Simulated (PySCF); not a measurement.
The cost of calculations on C5H6F2

C5H6F2 (SMILES C=CC1(F)CC1F) has 13 atoms, and is taken here as neutral and with spin multiplicity 1. An NMR calculation at the B3LYP/pcSseg-1 level (149 basis functions) took 14 s in PySCF, on 1 thread of an Arm Neoverse V1. Every run below took under a minute.

Neighbour distances: C–F 1.35 to 1.36 Å, C–C 1.33 to 1.51 Å, C–H 1.09 to 1.10 Å. NMR calculations, computed with PySCF 2.14.0 (with in-house routines). Settings: pcSseg-1 (149 functions); density fitting. Each run used 1 thread of an Arm Neoverse V1.

Method     Mean C shielding (ppm)  Mean H shielding (ppm)  HOMO–LUMO gap (eV)  Wall time
BP86       91.2                    27.41                   5.00                21 s
PBE        91.6                    27.34                   4.99                20 s
B3LYP      91.3                    27.57                   6.75                14 s
CAM-B3LYP  93.8                    27.47                   9.68                19 s
PBE0       97.2                    27.39                   7.20                14 s

On like hardware and at like settings, PBE0 took about 0.68 times as long as PBE. A ratio under one can come from fewer iterations or a quieter host.

Each time is the wall time of a single run on a shared host, where other jobs can slow it. Results belong to these settings; their convergence is not shown here.
